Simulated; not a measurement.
# Si2H3OCl3: results and run times by method

Si2H3OCl3 has 9 atoms, and is taken here as neutral and with spin multiplicity 3, which need not be its ground state. A run at the PBE0-D4/def2-TZVP level (234 basis functions) needed 38 s, on 2 threads of an AMD EPYC 7R13 (Zen 3). Every run below took under a minute.

Neighbour distances: Si–Cl 2.05 to 2.06 Å, Si–O 1.64 to 1.69 Å, Si–H 1.50 Å. Single points, run with an electronic-structure code. Settings: def2-TZVP (234 functions); unrestricted; no search from other starts. Each run used 2 threads of an AMD EPYC 7R13 (Zen 3).
- PBE-D4 (started from an earlier run): 21 s; energy −2035.79412 hartree
- r²SCAN-D4 (started from an earlier run): 52 s; energy −2036.54013 hartree
- PBE0-D4: 38 s; energy −2035.93104 hartree

No ratio to PBE-D4 is drawn for r²SCAN-D4 or PBE0-D4, because of different settings or a start from an earlier run.

The PBE0-D4 run was launched with `dft run in.yaml --threads 2 --pin off --events-out ev --progress --plain --max-ram 31744MiB --backend cpu`.

Times are wall-clock times, each measured once on a shared host, where other jobs can slow it. The program was a development build of December 2026, and later builds may differ in speed. The results hold for the settings shown, and need not be converged.
